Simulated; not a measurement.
# What PBE and r²SCAN cost for Sc2RuIn

The system is a crystal of composition Sc2RuIn. A relaxation of cell and atoms at the r²SCAN level (4 atoms, 10×10×5 k mesh) needed 51 s, on 2 threads of an Intel Xeon 6975P-C (Granite Rapids), building on an earlier run. Every run below took under ten minutes.

Starting cell: 4 atoms, space group P4/mmm, edges of 3.273, 3.273 and 6.989 Å, angles of 90°, 18.72 Å³ per atom. Relaxation of cell and atoms, computed with an electronic-structure code. Further output: DOS, Bader charges, populations and fields on a grid. Settings: plane waves to 500 eV with PAW; a 10×10×5 k mesh; no spin polarisation; started from an earlier run. r²SCAN took 51 s on 2 threads of an Intel Xeon 6975P-C (Granite Rapids). Result: relaxed volume 19.36 Å³/atom, no gap.

Starting cell: 4 atoms, space group P4/mmm, edges of 3.303, 3.303 and 7.052 Å, angles of 90°, 19.23 Å³ per atom. Relaxation of cell and atoms, computed with an electronic-structure code. Settings: plane waves to 420 eV with PAW; a 14×14×8 k mesh; no spin polarisation. PBE took 7.2 min on 1 thread of an Intel Xeon at 2.5 GHz (Skylake/Cascade Lake). Result: relaxed volume 19.68 Å³/atom, no gap.

The r²SCAN run was launched with `dft run input.yaml --threads 2 --pin off --max-ram 3584MiB --backend cpu --events-out ev --progress --plain --runs-dir out`.

Times are wall-clock times, each measured once on a host shared with other jobs, which makes it rough. The program was a development build of December 2026, and later builds may differ in speed. The results hold for the settings shown, and need not be converged.
